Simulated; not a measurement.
The cost of calculations on GaNHSeCl

GaNHSeCl (SMILES [Cl][Ga+][N-][SeH]) has 5 atoms, and is taken here as neutral and with spin multiplicity 1. A run at the r²SCAN-D4/def2-SVP level (101 basis functions) needed 1.4 s, on 1 thread of an AMD EPYC 9R45 (Zen 5).

Neighbour distances: Ga–Cl 2.16 Å, N–Se 1.66 Å, Ga–N 2.00 Å, Se–H 1.54 Å. Single points, computed with an electronic-structure code. Hardware for each run: 1 thread of an AMD EPYC 9R45 (Zen 5).

Method     Basis                     Energy (hartree)  HOMO–LUMO gap (eV)  Wall time  Notes
r²SCAN-D4  def2-SVP (101 functions)  −4841.12680       1.24                1.4 s      no search from other starts
HF         STO-3G (51 functions)     −4783.20958       –                   0.84 s

No cost ratio is given, since the runs differ in settings.

The r²SCAN-D4/def2-SVP run was launched with:
    dft run input.yaml --threads 1 --pin off --max-ram 2610MiB --events-out events.jsonl --progress --plain --runs-dir runs

Each time is the wall time of a single run on a host shared with other jobs, which makes it rough. The program was a development build of December 2026, and later builds may differ in speed. Unless noted, its times include a search for a lower state from other starts. The results hold for the settings shown, and need not be converged.
